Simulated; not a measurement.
# The cost of calculations on PHTeS

PHTeS (SMILES S=P[TeH]) has 4 atoms, and is taken here as neutral and with spin multiplicity 1. A run at the CCSD(T)/def2-TZVPP level (148 basis functions) finished in 32 s, on 2 threads of an Arm Neoverse V1. Every run below took under a minute.

Neighbour distances: P–Te 2.45 Å, P–S 1.94 Å, Te–H 1.64 Å. Single points, computed with an electronic-structure code. Hardware for each run: 2 threads of an Arm Neoverse V1.

| Method | Basis | Energy (hartree) | Wall time | Notes |
| --- | --- | --- | --- | --- |
| r²SCAN-D4 | def2-SVP (67 functions) | −1008.00054 | 1.1 s | no search from other starts; core potential |
| HF | STO-3G (46 functions) | −7277.77794 | 0.30 s |  |

No cost ratio is given, since the runs differ in settings.

Another geometry was used too. Neighbour distances: P–Te 2.50 Å, P–S 1.93 Å, Te–H 1.67 Å. Single point, run with an electronic-structure code. Settings: def2-TZVPP (148 functions); core potential. CCSD(T) (14 frozen orbitals) took 32 s on 2 threads of an Arm Neoverse V1. Result: energy −1006.69690 hartree, correlation energy −0.81342 hartree.

The CCSD(T)/def2-TZVPP run was launched with `dft run input.yaml --threads 2 --pin off --max-ram 4350MiB --events-out events.jsonl --progress --plain --runs-dir runs`.

Each time is the wall time of a single run on a host shared with other jobs, which makes it rough. The times of the program are those of a development build of December 2026. Unless noted, its times include a search for a lower state from other starts. The results hold for the settings shown, and need not be converged.
